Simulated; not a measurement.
# Timings for InH3O2ClF: PBE and CAM-B3LYP

InH3O2ClF has 8 atoms, and is taken here as neutral and with spin multiplicity 1. A geometry optimisation at the CAM-B3LYP-D4/def2-SVP level (101 basis functions) finished in 18 s, on 4 threads of an Arm Neoverse V1. Every run below took under a minute.

Neighbour distances at the start: In–Cl 2.42 Å, In–O 1.97 Å, F–H 0.93 Å, O–H 0.97 Å. No bond of normal length joins InH2O2Cl and HF, which come within 2.56 Å. Geometry optimisation, run with an electronic-structure code. Settings: def2-SVP (101 functions); core potential. CAM-B3LYP-D4 took 18 s on 4 threads of an Arm Neoverse V1. Result: energy −902.08709 hartree, dipole 2.07 D.

Neighbour distances at the start: In–Cl 2.43 Å, In–O 2.00 Å, F–H 0.92 Å, O–H 0.98 Å. No bond of normal length joins InH2O2Cl and HF, which come within 2.62 Å. Geometry optimisation, computed with an electronic-structure code. Settings: def2-SVP (101 functions); core potential. PBE took 15 s on 2 threads of an Arm Neoverse V2. Result: energy −901.72674 hartree, dipole 1.70 D.

The CAM-B3LYP-D4 run was launched with `dft run input.yaml --threads 4 --pin off --max-ram 5120MiB --backend cpu --events-out ev --progress --plain --runs-dir out`.

Each time is the wall time of a single run on a shared host, where other jobs can slow it. The times of the program are those of a development build of December 2026. Unless noted, its times include a search for a lower state from other starts. Results belong to these settings; their convergence is not shown here.
